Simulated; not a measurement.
# Timings for CaSiPH5: HF and r²SCAN

CaSiPH5 (SMILES [H][P]1([H])([H])[SiH][CaH]1) has 8 atoms, and is taken here as neutral and with spin multiplicity 3, which need not be its ground state. A run at the r²SCAN-D4/def2-SVP level (85 basis functions) needed 16 s, on 1 thread of an AMD EPYC (Zen 3).

Neighbour distances include: Ca–P 3.11 Å, Ca–Si 2.73 Å, Si–P 2.50 Å, Ca–H 1.84 Å. Single points, run with an electronic-structure code. Settings: unrestricted. Each one ran with 1 thread of an AMD EPYC (Zen 3).

| Method | Basis | Energy (hartree) | Wall time | Notes |
| --- | --- | --- | --- | --- |
| r²SCAN-D4 | def2-SVP (85 functions) | −1310.92503 | 16 s | no search from other starts |
| HF | STO-3G (36 functions) | −1295.14884 | 4.5 s |  |

No cost ratio is given, since the runs differ in settings. A busy host probably lengthened the run of HF/STO-3G.

The r²SCAN-D4/def2-SVP run was launched with `dft run input.yaml --threads 1 --pin off --max-ram 2610MiB --events-out events.jsonl --progress --plain --runs-dir runs`.

Times are wall-clock times, each measured once on a shared host, where other jobs can slow it. The times of the program are those of a development build of December 2026. Unless noted, its times include a search for a lower state from other starts. The results hold for the settings shown, and need not be converged.
